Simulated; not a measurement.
# What LDA and CAM-B3LYP cost for C2H6OSSi

C2H6OSSi has 11 atoms, and is taken here with a charge of −1 and with spin multiplicity 2. A run at the CAM-B3LYP/6-31++G** level (134 basis functions) needed 22 s, on 4 threads of an Arm Neoverse V2.

Neighbour distances include: C–S 1.76 to 1.80 Å, Si–O 1.66 Å, Si–C 1.81 Å, C–O 1.48 Å. Single points, computed with an electronic-structure code. Settings: unrestricted. Each one ran with 4 threads of an Arm Neoverse V2.

| Method | Basis | Energy (hartree) | Wall time | Notes |
| --- | --- | --- | --- | --- |
| LDA | def2-SVP (108 functions) | −838.49148 | 1.7 s |  |
| CAM-B3LYP | 6-31++G** (134 functions) | −842.59681 | 22 s | density fitting; also forces |
| ωB97X | cc-pVDZ (108 functions) | −842.58778 | 9.0 s | also forces |

No ratio to LDA/def2-SVP is drawn for CAM-B3LYP/6-31++G** or ωB97X/cc-pVDZ, since the runs differ in settings.

The CAM-B3LYP/6-31++G** run was launched with `dft run in.yaml --threads 4 --pin off --events-out ev --progress --plain --max-ram 10444MiB`.

Times are wall-clock times, each measured once on a shared host, where other jobs can slow it. The program was a development build of December 2026, and later builds may differ in speed. Unless noted, its times include a search for a lower state from other starts. Results belong to these settings; their convergence is not shown here.
